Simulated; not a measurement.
# What PBE and HSE06 cost for Cu4In3GaS8

The system is a periodic cell of composition Cu4In3GaS8. A run at the HSE06 level (64 atoms, 1×1×1 k mesh) needed 27 s, on one NVIDIA H100 GPU and 11 threads of an AMD EPYC 7R13 (Zen 3). Every run below took under a minute.

Cell: 64 atoms, space group P1, edges of 10.854, 10.858 and 10.922 Å, angles of 90°, 20.11 Å³ per atom. Single points with forces, populations and analysis of states, computed with an electronic-structure code. Settings: a 1×1×1 k mesh; no spin polarisation. Each run used one NVIDIA H100 GPU and 11 threads of an AMD EPYC 7R13 (Zen 3).

| Method | Basis | Gap (eV) | Largest force (eV/Å) | Wall time |
| --- | --- | --- | --- | --- |
| PBE | PAW, 420 eV | 0.20 | 0.249 | 3.3 s |
| r²SCAN | PAW, 500 eV | 0.54 | 0.398 | 4.9 s |
| HSE06 | PAW, 420 eV | 1.42 | 0.705 | 27 s |

No ratio to PBE is drawn for r²SCAN or HSE06, because of different settings or a GPU on a shared host. From PBE to HSE06 the gap goes from 0.20 to 1.42 eV.

The HSE06 run was launched with `dft run in.yaml --threads 11 --pin off --max-ram 102600MiB --runs-dir r --events-out ev --progress --plain --backend cuda --devices 0, --max-vram 75GiB`.

Times are wall-clock times, each measured once on a shared host, where other jobs can slow it. Other jobs may have used the GPU too. The times of the program are those of a development build of December 2026. Gaps are read on the k mesh, which can miss the band edges. Results belong to these settings; their convergence is not shown here.
